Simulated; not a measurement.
# The cost of calculations on BeZnSnH2S

BeZnSnH2S has 6 atoms, and is taken here as neutral and with spin multiplicity 1. A run at the CCSD(T)/def2-SVP level (94 basis functions) finished in 31 s, on 1 thread of an Intel Xeon at 2.5 GHz (Skylake/Cascade Lake). Every run below took under a minute.

Neighbour distances include: Zn–Sn 2.88 Å, Sn–S 2.45 Å, Be–Sn 2.68 Å, Be–S 1.99 Å. Single points, computed with an electronic-structure code. Settings: core potential. Hardware for each run: 1 thread of an Intel Xeon at 2.5 GHz (Skylake/Cascade Lake).

| Method | Basis | Energy (hartree) | Correlation energy (hartree) | HOMO–LUMO gap (eV) | Dipole (D) | Wall time | Notes |
| --- | --- | --- | --- | --- | --- | --- | --- |
| PBE0 | def2-TZVPD (193 functions) | −2407.50877 | – | 3.65 | 5.38 | 31 s | also forces |
| MP2 | def2-TZVPP (203 functions) | −2405.95662 | −1.40116 | – | – | 34 s | 14 frozen orbitals |
| CCSD(T) | def2-SVP (94 functions) | −2404.80888 | −0.66376 | – | – | 31 s | 14 frozen orbitals |

No ratio to PBE0/def2-TZVPD is drawn for MP2/def2-TZVPP or CCSD(T)/def2-SVP, since the runs differ in settings.

The CCSD(T)/def2-SVP run was launched with `dft run input.yaml --threads 1 --pin off --max-ram 2610MiB --events-out events.jsonl --progress --plain --runs-dir runs`.

Times are wall-clock times, each measured once on a shared host, where other jobs can slow it. The times of the program are those of a development build of December 2026. Unless noted, its times include a search for a lower state from other starts. The results hold for the settings shown, and need not be converged.
